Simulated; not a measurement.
# What PBE and PBE0 cost for Cd2Cl2

Cd2Cl2 has 4 atoms, and is taken here as neutral and with spin multiplicity 1. A run at the PBE0-D4/def2-TZVP level (154 basis functions) took 2.2 s, on 4 threads of an Arm Neoverse V2, building on an earlier run. Every run below took under ten seconds.

Neighbour distances: Cd–Cl 2.26 to 2.62 Å. Single points, run with an electronic-structure code. Settings: def2-TZVP (154 functions); no search from other starts; core potential; started from an earlier run. Hardware for each run: 4 threads of an Arm Neoverse V2.
- PBE-D4: 1.4 s; energy −1255.69704 hartree, HOMO–LUMO gap 1.43 eV
- r²SCAN-D4: 3.8 s; energy −1256.11121 hartree, HOMO–LUMO gap 1.58 eV
- PBE0-D4: 2.2 s; energy −1255.74445 hartree, HOMO–LUMO gap 2.67 eV

No ratio to PBE-D4 is drawn for r²SCAN-D4 or PBE0-D4, because of a start from an earlier run.

The PBE0-D4 run was launched with `dft run in.yaml --threads 4 --pin off --events-out ev --progress --plain --max-ram 3916MiB`.

Times are wall-clock times, each measured once on a shared host, where other jobs can slow it. The program was a development build of December 2026, and later builds may differ in speed. The results hold for the settings shown, and need not be converged.
